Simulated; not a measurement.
The cost of calculations on C4H10ClGa

C4H10ClGa has 16 atoms, and is taken here as neutral and with spin multiplicity 1. A run at the CCSD(T)/def2-TZVPP level took 3.6 min, on 8 threads of an Intel Xeon Platinum 8259CL (Cascade Lake). Every run below took under five minutes.

Neighbour distances: Ga–Cl 2.18 Å, Ga–C 1.97 Å, C–C 1.52 Å, C–H 1.10 to 1.11 Å. Single points, computed with an electronic-structure code. Settings: def2-TZVPP. Each run used 8 threads of an Intel Xeon Platinum 8259CL (Cascade Lake).

Method     Energy (hartree)  Dipole (D)  Wall time  Notes
LDA        −2537.60278       2.85        2.8 s      also forces
PBE-D4     −2542.93884       2.80        3.3 s      also forces
B97M-V     −2543.15321       2.81        10 s       also forces
r²SCAN-D4  −2543.49945       2.88        4.7 s      also forces
B3LYP-D4   −2543.73450       2.86        6.5 s      also forces
PBE0-D4    −2543.04662       2.89        6.7 s      also forces
ωB97M-V    −2543.41215       2.85        12 s       also forces
PBE-QIDH   −2542.53699       –           7.0 s
MP2        −2541.14697       –           5.8 s
CCSD(T)    −2541.25736       –           3.6 min

At the same numerical settings on the same kind of machine, r²SCAN-D4 took about 1.4 times as long as PBE-D4, and ωB97M-V about 3.6 times. No ratio to PBE-D4 is drawn for PBE-QIDH, MP2 or CCSD(T), since the runs differ in settings.

Neighbour distances: Ga–Cl 2.18 Å, Ga–C 1.97 Å, C–C 1.52 Å, C–H 1.10 to 1.11 Å. Single points, run with an electronic-structure code. Settings: def2-TZVPP. Hardware for each run: one NVIDIA H100 GPU and 4 threads of an AMD EPYC 7R13 (Zen 3).

Method   Energy (hartree)  Wall time
B2PLYP   −2542.98671       2.1 s
MP2      −2541.30378       1.8 s
CCSD(T)  −2541.41094       7.7 s

No ratio to B2PLYP is drawn for MP2 or CCSD(T), because of a GPU on a shared host.

The CCSD(T) (CPU) run was launched with:
    dft run input.yaml --threads 8 --pin off --max-ram 24576MiB --backend cpu --events-out ev --progress --plain --runs-dir out

Each time is the wall time of a single run on a shared host, where other jobs can slow it. Other jobs may have used the GPU too. The times of the program are those of a development build of December 2026. Unless noted, its times include a search for a lower state from other starts. Results belong to these settings; their convergence is not shown here.
